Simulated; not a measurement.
CH3ClSiSn at 4 levels of theory: results, times and hardware

CH3ClSiSn has 7 atoms, and is taken here as neutral and with spin multiplicity 1. A run at the CCSD(T)/def2-SVP level (91 basis functions) took 9.6 s, on 1 thread of an Arm Neoverse V1. Every run below took under a minute.

Neighbour distances include: Sn–Cl 2.93 Å, Sn–C 2.04 Å, Si–Cl 2.18 Å, Si–C 1.80 Å. Single points, run with an electronic-structure code. Settings: core potential. Hardware for each run: 1 thread of an Arm Neoverse V1.

Method   Basis                       Energy (hartree)  Correlation energy (hartree)  HOMO–LUMO gap (eV)  Dipole (D)  Wall time  Notes
PBE0     def2-TZVPD (209 functions)  −1003.64210       –                             3.96                1.67        16 s       also forces
MP2      def2-TZVPP (207 functions)  −1002.23573       −0.78819                      –                   –           9.9 s      15 frozen orbitals
CCSD(T)  def2-SVP (91 functions)     −1001.65426       −0.51978                      –                   –           9.6 s      15 frozen orbitals

No ratio to PBE0/def2-TZVPD is drawn for MP2/def2-TZVPP or CCSD(T)/def2-SVP, since the runs differ in settings.

Another geometry was used too. Neighbour distances include: Sn–Cl 2.58 Å, Sn–C 2.10 Å, Si–Cl 2.28 Å, Si–C 1.83 Å. Single point, computed with an electronic-structure code. Settings: def2-SVP (91 functions); no search from other starts; core potential. r²SCAN-D4 took 3.6 s on 1 thread of an Arm Neoverse V1. Result: energy −1003.63996 hartree.

The CCSD(T)/def2-SVP run was launched with:
    dft run input.yaml --threads 1 --pin off --max-ram 2610MiB --events-out events.jsonl --progress --plain --runs-dir runs

Times are wall-clock times, each measured once on a host shared with other jobs, which makes it rough. The times of the program are those of a development build of December 2026. Unless noted, its times include a search for a lower state from other starts. The results hold for the settings shown, and need not be converged.
